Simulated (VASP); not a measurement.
# What PBE and r²SCAN cost for Au

The system is a crystal of composition Au. A run at the r²SCAN level (4 atoms, 6×6×4 k mesh) needed 5.9 min in VASP, with 1 MPI rank on an AMD EPYC (Zen 5). Every run below took under ten minutes.

Cell: 4 atoms, space group Cmce, edges of 5.500, 5.500 and 4.376 Å, angles of 90°, 90° and 145°, 18.98 Å³ per atom. Single points with forces and stress, computed with VASP 6.6.1. Settings: a 6×6×4 k mesh; no spin polarisation.

| Method | Basis | Gap (eV) | Pressure (GPa) | Largest force (eV/Å) | Wall time | Hardware |
| --- | --- | --- | --- | --- | --- | --- |
| PBE | PAW (Au), 520 eV | none | 101.7 | 15.235 | 98 s | 1 MPI rank, Intel Xeon Platinum 8259CL (Cascade Lake) |
| PBEsol | PAW (Au), 500 eV | none | 93.7 | 14.632 | 85 s | 1 MPI rank, AMD EPYC (Zen 4) |
| r²SCAN | PAW (Au), 550 eV | none | 100.3 | 15.200 | 5.9 min | 1 MPI rank, AMD EPYC (Zen 5) |

No ratio to PBE is drawn for r²SCAN, since the runs differ in hardware and settings. The forces show that the atoms are well away from equilibrium. The time of r²SCAN includes a first step with PBE, which took 70 s.

Each step of the r²SCAN run was launched with `mpirun -np 1 vasp_std > vasp.out`.

Each time is the wall time of a single run on a shared host, where other jobs can slow it. The results hold for the settings shown, and need not be converged.
